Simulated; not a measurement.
# C2H6CaSn at 2 levels of theory: results, times and hardware

C2H6CaSn has 10 atoms, and is taken here as neutral and with spin multiplicity 1. A run at the r²SCAN-D4/def2-SVP level (108 basis functions) needed 2.9 s, on 2 threads of an Arm Neoverse V1. Every run below took under ten seconds.

Neighbour distances include: Ca–Sn 2.89 Å, Sn–C 2.10 Å, Ca–C 2.49 to 3.07 Å, C–C 1.50 Å. Single points, computed with an electronic-structure code. Each run used 2 threads of an Arm Neoverse V1.

| Method | Basis | Energy (hartree) | Wall time | Notes |
| --- | --- | --- | --- | --- |
| r²SCAN-D4 | def2-SVP (108 functions) | −971.46809 | 2.9 s | no search from other starts; core potential |
| HF | STO-3G (56 functions) | −6711.40716 | 0.58 s |  |

No cost ratio is given, since the runs differ in settings.

The r²SCAN-D4/def2-SVP run was launched with `dft run input.yaml --threads 2 --pin off --max-ram 4350MiB --events-out events.jsonl --progress --plain --runs-dir runs`.

Each time is the wall time of a single run on a shared host, where other jobs can slow it. The times of the program are those of a development build of December 2026. Unless noted, its times include a search for a lower state from other starts. The results hold for the settings shown, and need not be converged.
